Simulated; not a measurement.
# C4H4N2OSi at 3 levels of theory: results, times and hardware

C4H4N2OSi (SMILES N#Cc1ocnc1[SiH3]) has 12 atoms, and is taken here as neutral and with spin multiplicity 1. A run at the CCSD(T)/def2-SVP level (136 basis functions) needed 32 s, on 2 threads of an Intel Xeon Platinum 8259CL (Cascade Lake). Every run below took under a minute.

Neighbour distances include: Si–C 1.88 Å, C–O 1.35 to 1.37 Å, C–N 1.16 to 1.39 Å, C–C 1.38 to 1.42 Å. Single points, run with an electronic-structure code. Each run used 2 threads of an Intel Xeon Platinum 8259CL (Cascade Lake).

| Method | Basis | Energy (hartree) | Correlation energy (hartree) | Wall time | Notes |
| --- | --- | --- | --- | --- | --- |
| MP2 | def2-TZVPP (315 functions) | −627.94046 | −1.34755 | 19 s | 12 frozen orbitals |
| CCSD(T) | def2-SVP (136 functions) | −627.28354 | −1.18385 | 32 s | 12 frozen orbitals |

No ratio is drawn from the two times, since the runs differ in settings.

Another geometry was used too. Neighbour distances include: Si–C 1.88 Å, C–O 1.33 to 1.36 Å, C–N 1.15 to 1.37 Å, C–C 1.38 to 1.40 Å. Single point, run with an electronic-structure code. Settings: def2-SVP (136 functions); no search from other starts. r²SCAN-D4 took 3.0 s on 2 threads of an Intel Xeon Platinum 8259CL (Cascade Lake). Result: energy −628.44758 hartree, HOMO–LUMO gap 4.36 eV.

The CCSD(T)/def2-SVP run was launched with `dft run input.yaml --threads 2 --pin off --max-ram 5220MiB --events-out events.jsonl --progress --plain --runs-dir runs`.

Each time is the wall time of a single run on a shared host, where other jobs can slow it. The program was a development build of December 2026, and later builds may differ in speed. Unless noted, its times include a search for a lower state from other starts. The results hold for the settings shown, and need not be converged.
